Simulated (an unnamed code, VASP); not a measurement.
# How long does r²SCAN take for ZnP2?

The system is a crystal of composition ZnP2. A relaxation of cell and atoms at the r²SCAN level (6 atoms, 6×6×9 k mesh) took 1.9 min in the unnamed code, on 2 threads of an Intel Xeon 6975P-C (Granite Rapids), building on an earlier run.

Starting cell: 6 atoms, space group P4_2/mnm, edges of 5.279, 5.279 and 3.517 Å, angles of 90°, 16.34 Å³ per atom. Relaxation of cell and atoms, computed with the unnamed code. Further output: DOS, Bader charges, populations and fields on a grid. Settings: plane waves to 500 eV with PAW; a 6×6×9 k mesh; no spin polarisation; started from an earlier run. r²SCAN took 1.9 min on 2 threads of an Intel Xeon 6975P-C (Granite Rapids). Result: relaxed volume 22.29 Å³/atom, no gap.

Another cell: 6 atoms, space group P4_2/mnm, edges of 5.614, 5.614 and 4.207 Å, angles of 90°, 22.10 Å³ per atom. Single point with forces and stress, computed with VASP 6.6.1. Settings: plane waves to 500 eV with PAW (P, Zn); a 4×4×5 k mesh; no spin polarisation; PBE+U (U = 2.71 eV on Zn). Result: no gap, pressure −0.7 GPa, largest force 0.094 eV/Å.

A busy host probably lengthened the run of PBE+U.

The r²SCAN run was launched with `dft run input.yaml --threads 2 --pin off --max-ram 2560MiB --backend cpu --events-out ev --progress --plain --runs-dir out`.

Times are wall-clock times, each measured once on a shared host, where other jobs can slow it. The times of the unnamed code are those of a development build of December 2026. Results belong to these settings; their convergence is not shown here.
